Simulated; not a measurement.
Timings for C2H6B2FN: PBE, CCSD(T) and more

C2H6B2FN (SMILES BN=CBCF) has 12 atoms, and is taken here as neutral and with spin multiplicity 1. A run at the CCSD(T)/def2-TZVPP level (270 basis functions) finished in 4.6 min, on 4 threads of an Arm Neoverse V1. Every run below took under five minutes.

Neighbour distances include: C–F 1.39 Å, C–N 1.26 Å, B–N 1.34 Å, B–C 1.55 to 1.56 Å. Single points, computed with an electronic-structure code. Hardware for each run: 4 threads of an Arm Neoverse V1.

Method     Basis                       Energy (hartree)  Correlation energy (hartree)  HOMO–LUMO gap (eV)  Dipole (D)  Wall time  Notes
PBE-D4     def2-TZVPP (270 functions)  −283.85817        –                             2.69                1.54        2.8 s      also forces
r²SCAN-D4  def2-TZVPP (270 functions)  −284.04791        –                             3.08                1.57        5.5 s      also forces
B3LYP-D4   def2-TZVPP (270 functions)  −284.23560        –                             4.48                1.68        5.5 s      also forces
PBE0-D4    def2-TZVPP (270 functions)  −283.87727        –                             4.90                –           2.9 s
ωB97X-V    def2-TZVPP (270 functions)  −284.11435        –                             9.48                –           8.5 s
B2PLYP     def2-TZVPP (270 functions)  −283.98207        –                             –                   –           7.5 s      6 frozen orbitals
MP2        def2-QZVPP (522 functions)  −283.62727        −1.04032                      –                   –           32 s       6 frozen orbitals
CCSD(T)    def2-TZVPP (270 functions)  −283.62820        −1.05395                      –                   –           4.6 min    6 frozen orbitals

With matching settings and hardware, r²SCAN-D4/def2-TZVPP took about 2.0 times as long as PBE-D4/def2-TZVPP, and B3LYP-D4/def2-TZVPP about 2.0 times. No ratio to PBE-D4/def2-TZVPP is drawn for the other higher levels, since the runs differ in settings.

The CCSD(T)/def2-TZVPP run was launched with:
    dft run in.yaml --threads 4 --pin off --events-out ev --progress --plain --max-ram 10444MiB

Times are wall-clock times, each measured once on a shared host, where other jobs can slow it. The times of the program are those of a development build of December 2026. Unless noted, its times include a search for a lower state from other starts. Results belong to these settings; their convergence is not shown here.
